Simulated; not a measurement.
# How long does r²SCAN take for C2HLiP?

C2HLiP (SMILES [Li][P]=C=[CH+]) has 5 atoms, and is taken here with a charge of +1 and with spin multiplicity 1. A run at the r²SCAN-D4/def2-SVP level (60 basis functions) took 2.5 s, on 1 thread of an AMD EPYC 7R43 (Zen 3). Every run below took under ten seconds.

Neighbour distances: C–P 1.69 Å, Li–P 2.50 Å, C–C 1.22 Å, C–H 1.05 Å. Single points, computed with an electronic-structure code. Each run used 1 thread of an AMD EPYC 7R43 (Zen 3).

| Method | Basis | Energy (hartree) | HOMO–LUMO gap (eV) | Wall time | Notes |
| --- | --- | --- | --- | --- | --- |
| r²SCAN-D4 | def2-SVP (60 functions) | −425.08200 | 0.19 | 2.5 s | no search from other starts |
| HF | STO-3G (25 functions) | −419.37736 | – | 0.22 s |  |

No ratio is drawn from the two times, since the runs differ in settings.

The r²SCAN-D4/def2-SVP run was launched with `dft run input.yaml --threads 1 --pin off --max-ram 2610MiB --events-out events.jsonl --progress --plain --runs-dir runs`.

Times are wall-clock times, each measured once on a shared host, where other jobs can slow it. The program was a development build of December 2026, and later builds may differ in speed. Unless noted, its times include a search for a lower state from other starts. Results belong to these settings; their convergence is not shown here.
